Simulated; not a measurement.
The cost of calculations on C13H15BF2N2

C13H15BF2N2 (SMILES CC1=CC(C)=[N+]2C1=Cc1c(C)cc(C)n1[B-]2(F)F) has 33 atoms, and is taken here as neutral and with spin multiplicity 1. A run at the CCSD(T)/def2-SVP level (327 basis functions) took 41 s, on one NVIDIA H100 GPU and 2 threads of an AMD EPYC 7R13 (Zen 3), building on an earlier run.

Neighbour distances include: B–F 1.40 Å, C–N 1.36 to 1.40 Å, C–C 1.40 to 1.50 Å, B–N 1.57 Å. Single points, computed with an electronic-structure code. Settings: no search from other starts. Hardware for each run: one NVIDIA H100 GPU and 2 threads of an AMD EPYC 7R13 (Zen 3).

Method     Basis                        Energy (hartree)  Correlation energy (hartree)  HOMO–LUMO gap (eV)  Wall time  Notes
PBE-D4     def2-SVP (327 functions)     −837.09993        –                             1.85                2.2 s      started from an earlier run
r²SCAN-D4  def2-TZVP (648 functions)    −838.54991        –                             1.98                4.1 s      density fitting; started from an earlier run
HF         6-31G (192 functions)        −833.37319        –                             7.58                1.8 s
B3LYP-D4   def2-mTZVPP (437 functions)  −839.01874        –                             –                   2.5 s      density fitting
HSE06-D4   def2-TZVP (648 functions)    −838.01735        –                             2.45                3.7 s      density fitting; started from an earlier run
PBE0-D4    def2-SVP (327 functions)     −837.16140        –                             3.17                2.2 s      started from an earlier run
RPA@PBE    def2-SVP (327 functions)     −836.81042        −3.90264                      –                   6.0 s      18 frozen orbitals; started from an earlier run
CCSD(T)    def2-SVP (327 functions)     −835.76896        −2.72097                      –                   41 s       18 frozen orbitals; started from an earlier run

No ratio to PBE-D4/def2-SVP is drawn for the higher levels, because of different settings or a start from an earlier run.

The CCSD(T)/def2-SVP run was launched with:
    dft run in.yaml --threads 2 --pin off --events-out ev --progress --plain --max-ram 31744MiB --backend cuda --devices 0, --max-vram 18GiB

Times are wall-clock times, each measured once on a shared host, where other jobs can slow it. Other jobs may have used the GPU too. The program was a development build of December 2026, and later builds may differ in speed. Results belong to these settings; their convergence is not shown here.
